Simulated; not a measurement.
# Sr3Ti2O7 at 5 levels of theory: results, times and hardware

The system is a crystal of composition Sr3Ti2O7. A run at the HSE06 level (12 atoms, 6×6×6 k mesh) needed 3.5 min, on one NVIDIA H100 GPU and 2 threads of an AMD EPYC 7R13 (Zen 3).

Cell: 12 atoms, space group I4/mmm, edges of 10.539 Å, angles of 158.7°, 158.7° and 30.4°, 12.91 Å³ per atom. Single points with forces, stress and bands on a path, run with an electronic-structure code. Settings: no spin polarisation. Each run used one NVIDIA H100 GPU and 2 threads of an AMD EPYC 7R13 (Zen 3).
- PBE (plane waves to 420 eV with PAW; 10×10×10 mesh): 8.6 s; gap 1.97 eV, pressure 3.5 GPa, largest force 0.201 eV/Å
- r²SCAN (plane waves to 500 eV with PAW; 10×10×10 mesh; also fields on a grid): 15 s; gap 2.35 eV, pressure 0.0 GPa, largest force 0.001 eV/Å
- HSE06 (plane waves to 420 eV with PAW; 6×6×6 mesh): 3.5 min; gap 3.44 eV, pressure −1.4 GPa, largest force 0.244 eV/Å
- PBE0 (plane waves to 420 eV with PAW; 6×6×6 mesh): 3.7 min; gap 4.18 eV, pressure −1.5 GPa, largest force 0.248 eV/Å

No ratio to PBE is drawn for r²SCAN, HSE06 or PBE0, since the runs differ in settings.

Starting cell: 12 atoms, space group I4/mmm, edges of 10.604 Å, angles of 158.6°, 158.6° and 30.4°, 13.19 Å³ per atom. Relaxations of cell and atoms, run with an electronic-structure code. Settings: a 10×10×10 k mesh; no spin polarisation. Hardware for each run: 4 threads of an Intel Xeon at 2.5 GHz (Skylake/Cascade Lake).
- PBE-D3(BJ) (plane waves to 420 eV with PAW): 5.4 min; relaxed volume 12.90 Å³/atom, gap 1.95 eV
- r²SCAN (plane waves to 500 eV with PAW): 6.0 min; relaxed volume 12.91 Å³/atom, gap 2.35 eV

No cost ratio is given, since the runs differ in settings.

The r²SCAN (relaxation) run was launched with `dft run input.yaml --threads 4 --pin off --max-ram 10240MiB --backend cpu --events-out ev --progress --plain --runs-dir out`.

Each time is the wall time of a single run on a shared host, where other jobs can slow it. Other jobs may have used the GPU too. The times of the program are those of a development build of December 2026. Gaps are read on the k mesh, which can miss the band edges. The results hold for the settings shown, and need not be converged.
